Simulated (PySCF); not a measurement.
# The cost of calculations on CBF5Na

CBF5Na has 8 atoms, and is taken here with a charge of +1 and with spin multiplicity 1. A run at the PBE0-D3(BJ)/def2-TZVP level (249 basis functions) took 19 s in PySCF, on 1 thread of an Arm Neoverse N1. Every run below took under a minute.

Neighbour distances include: Na–F 2.36 to 2.38 Å, Na–C 2.97 Å, C–F 1.30 to 1.37 Å, B–F 1.29 to 1.30 Å. Single points, computed with PySCF 2.14.0 (with in-house routines). Settings: density fitting. Hardware for each run: 1 thread of an Arm Neoverse N1.

| Method | Basis | Energy (hartree) | HOMO–LUMO gap (eV) | Wall time |
| --- | --- | --- | --- | --- |
| BLYP-D3(BJ) | def2-SVP (113 functions) | −723.86493 | 6.60 | 10 s |
| TPSS-D3(BJ) | 6-31G (76 functions) | −724.29954 | 7.11 | 11 s |
| PBE0-D3(BJ) | def2-TZVP (249 functions) | −724.00158 | 9.50 | 19 s |

No ratio to BLYP-D3(BJ)/def2-SVP is drawn for TPSS-D3(BJ)/6-31G or PBE0-D3(BJ)/def2-TZVP, since the runs differ in settings.

Each time is the wall time of a single run on a shared host, where other jobs can slow it. The results hold for the settings shown, and need not be converged.
